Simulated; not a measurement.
# Timings for CH6BInSi: PBE0, CCSD(T) and more

CH6BInSi has 10 atoms, and is taken here as neutral and with spin multiplicity 1. A run at the CCSD(T)/def2-SVP level (102 basis functions) took 8.7 s, on 2 threads of an Intel Xeon Platinum 8259CL (Cascade Lake).

Neighbour distances include: In–Si 2.96 Å, In–B 2.52 Å, Si–C 1.90 Å, B–Si 2.10 Å. Single points, run with an electronic-structure code. Settings: core potential. Each one ran with 2 threads of an Intel Xeon Platinum 8259CL (Cascade Lake).

| Method | Basis | Energy (hartree) | Correlation energy (hartree) | HOMO–LUMO gap (eV) | Dipole (D) | Wall time | Notes |
| --- | --- | --- | --- | --- | --- | --- | --- |
| PBE0 | def2-TZVPD (227 functions) | −546.01878 | – | 4.31 | 1.37 | 11 s | also forces |
| MP2 | def2-TZVPP (238 functions) | −544.90583 | −0.70219 | – | – | 11 s | 11 frozen orbitals |
| CCSD(T) | def2-SVP (102 functions) | −544.51995 | −0.49391 | – | – | 8.7 s | 11 frozen orbitals |

No ratio to PBE0/def2-TZVPD is drawn for MP2/def2-TZVPP or CCSD(T)/def2-SVP, since the runs differ in settings.

The CCSD(T)/def2-SVP run was launched with `dft run input.yaml --threads 2 --pin off --max-ram 4350MiB --events-out events.jsonl --progress --plain --runs-dir runs`.

Times are wall-clock times, each measured once on a host shared with other jobs, which makes it rough. The times of the program are those of a development build of December 2026. Unless noted, its times include a search for a lower state from other starts. The results hold for the settings shown, and need not be converged.
